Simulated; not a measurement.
# How long does CCSD(T) take for C2H8GeO2Si?

C2H8GeO2Si has 14 atoms, and is taken here as neutral and with spin multiplicity 1. A run at the CCSD(T)/def2-SVP level (146 basis functions) needed 47 s, on 2 threads of an Intel Xeon at 2.7 GHz. Every run below took under a minute.

Neighbour distances include: Ge–O 1.78 to 1.82 Å, Ge–C 1.98 to 2.40 Å, Si–O 1.67 Å, C–O 1.44 Å. Single points, run with an electronic-structure code. Each run used 2 threads of an Intel Xeon at 2.7 GHz.
- MP2 (def2-TZVPP, 326 functions; 18 frozen orbitals): 17 s; energy −2595.77654 hartree, correlation energy −1.18801 hartree
- CCSD(T) (def2-SVP, 146 functions; 18 frozen orbitals): 47 s; energy −2594.98427 hartree, correlation energy −1.04765 hartree

No ratio is drawn from the two times, since the runs differ in settings.

Another geometry was used too. Neighbour distances include: Ge–O 1.73 to 1.81 Å, Ge–C 2.00 to 2.42 Å, Si–O 1.63 Å, C–O 1.43 Å. Single point, run with an electronic-structure code. Settings: def2-SVP (146 functions); no search from other starts. r²SCAN-D4 took 3.9 s on 2 threads of an Intel Xeon at 2.7 GHz. Result: energy −2597.32556 hartree, HOMO–LUMO gap 5.80 eV.

The CCSD(T)/def2-SVP run was launched with `dft run input.yaml --threads 2 --pin off --max-ram 5220MiB --events-out events.jsonl --progress --plain --runs-dir runs`.

Times are wall-clock times, each measured once on a host shared with other jobs, which makes it rough. The program was a development build of December 2026, and later builds may differ in speed. Unless noted, its times include a search for a lower state from other starts. The results hold for the settings shown, and need not be converged.
